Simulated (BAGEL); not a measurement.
What HF and B3LYP cost for C2H4NS

C2H4NS has 8 atoms, and is taken here with a charge of +1 and with spin multiplicity 1. A run at the B3LYP/def2-SVPD level (119 basis functions) finished in 18 s in BAGEL, on 1 thread of an Intel Xeon 6975P-C (Granite Rapids). Every run below took under a minute.

Neighbour distances: C–S 1.81 to 1.82 Å, C–N 1.21 Å, C–H 1.09 Å. Single points, run with BAGEL 1.2.2. Settings: def2-SVPD (119 functions); density fitting with qzvpp-jkfit. Hardware for each run: 1 thread of an Intel Xeon 6975P-C (Granite Rapids).

Method  Energy (hartree)  HOMO–LUMO gap (eV)  Wall time
HF      −529.41202        8.98                2.2 s
B3LYP   −530.92784        1.29                18 s
PBE0    −530.60765        1.70                13 s

No ratio to HF is drawn for B3LYP or PBE0, because of a very short run.

The B3LYP run was launched with:
    BAGEL_NUM_THREADS=1 BAGEL calc.json > calc.out

Times are wall-clock times, each measured once on a shared host, where other jobs can slow it. Results belong to these settings; their convergence is not shown here.
